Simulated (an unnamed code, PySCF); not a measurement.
Timings for CH3FMgO: PBE, CCSD and more

CH3FMgO (SMILES C[O][Mg][F]) has 7 atoms, and is taken here as neutral and with spin multiplicity 1. A run at the CCSD/def2-SVPD level (111 basis functions) took 32 s in the unnamed code, on 1 thread of an Arm Neoverse V2. Every run below took under a minute.

Neighbour distances: Mg–F 1.75 Å, Mg–O 1.75 Å, C–O 1.38 Å, C–H 1.10 Å. Single points, run with the unnamed code. Hardware for each run: 1 thread of an Arm Neoverse V2.

Method  Basis                      Energy (hartree)  Correlation energy (hartree)  HOMO–LUMO gap (eV)  Wall time  Notes
PBE     def2-SVPD (111 functions)  −414.57830        –                             3.83                6.3 s
revPBE  def2-SVPD (111 functions)  −414.81679        –                             3.88                6.6 s
r²SCAN  def2-SVPD (111 functions)  −414.80042        –                             4.68                12 s
HF      def2-SVPD (111 functions)  −413.39885        –                             11.90               2.9 s
B3LYP   6-31G* (70 functions)      −415.14845        –                             5.34                4.2 s
PBE0    def2-SVPD (111 functions)  −414.60163        –                             6.09                7.5 s
MP2     def2-SVPD (111 functions)  −413.98826        −0.58941                      –                   3.6 s      4 frozen orbitals
CCSD    def2-SVPD (111 functions)  −414.00727        −0.60842                      –                   32 s       4 frozen orbitals

At the same numerical settings on the same kind of machine, r²SCAN/def2-SVPD took about 1.9 times as long as PBE/def2-SVPD, PBE0/def2-SVPD about 1.2 times and MP2/def2-SVPD about 0.57 times. A ratio under one can come from fewer iterations or a quieter host. No ratio to PBE/def2-SVPD is drawn for B3LYP/6-31G* or CCSD/def2-SVPD, since the runs differ in settings. MP2/def2-SVPD gives 97 % of the correlation energy of CCSD/def2-SVPD.

The geometry is the same as above. Single points, run with PySCF 2.14.0.

Method  Basis                   Energy (hartree)  Correlation energy (hartree)  HOMO–LUMO gap (eV)  Dipole (D)  Hardware                                                Notes
SVWN5   cc-pVDZ (75 functions)  −412.64560        –                             3.53                1.62        1 thread, Arm Neoverse V1
B3LYP   6-31G* (66 functions)   −415.14432        –                             5.35                1.51        1 thread, Intel Xeon at 2.5 GHz (Skylake/Cascade Lake)  also forces
MP2     6-31G* (66 functions)   −414.11400        −0.51497                      –                   –           1 thread, Intel Xeon at 2.5 GHz (Skylake/Cascade Lake)  4 frozen orbitals; also forces

The CCSD/def2-SVPD run was launched with:
    dft run job.yaml --threads 1 --pin off --max-ram 2610MiB --events-out events.jsonl --progress --plain --runs-dir runs

Times are wall-clock times, each measured once on a host shared with other jobs, which makes it rough. The times of the unnamed code are those of a development build of December 2026. Unless noted, its times include a search for a lower state from other starts. Results belong to these settings; their convergence is not shown here.
